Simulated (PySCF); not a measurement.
# Timings for C6H9FO2: BLYP and PBE0

C6H9FO2 (SMILES COC1CC(C(=O)F)C1) has 18 atoms, and is taken here as neutral and with spin multiplicity 1. An NMR calculation at the PBE0/pcSseg-1 level (198 basis functions) took 41 s in PySCF, on 1 thread of an Arm Neoverse V1.

Neighbour distances: C–F 1.37 Å, C–O 1.18 to 1.41 Å, C–C 1.49 to 1.55 Å, C–H 1.09 to 1.10 Å. NMR calculations with field gradients, computed with PySCF 2.14.0 (with in-house routines). Settings: density fitting. Each one ran with 1 thread of an Arm Neoverse V1.

| Method | Basis | Mean C shielding (ppm) | Mean H shielding (ppm) | HOMO–LUMO gap (eV) | Wall time | Notes |
| --- | --- | --- | --- | --- | --- | --- |
| BLYP | 6-31G* (144 functions) | 124.7 | 29.41 | 4.55 | 34 s | also a triplet excitation |
| PBE0 | pcSseg-1 (198 functions) | 119.2 | 28.68 | 7.14 | 41 s | also fields on a grid |

No ratio is drawn from the two times, since the runs differ in settings.

Times are wall-clock times, each measured once on a host shared with other jobs, which makes it rough. The results hold for the settings shown, and need not be converged.
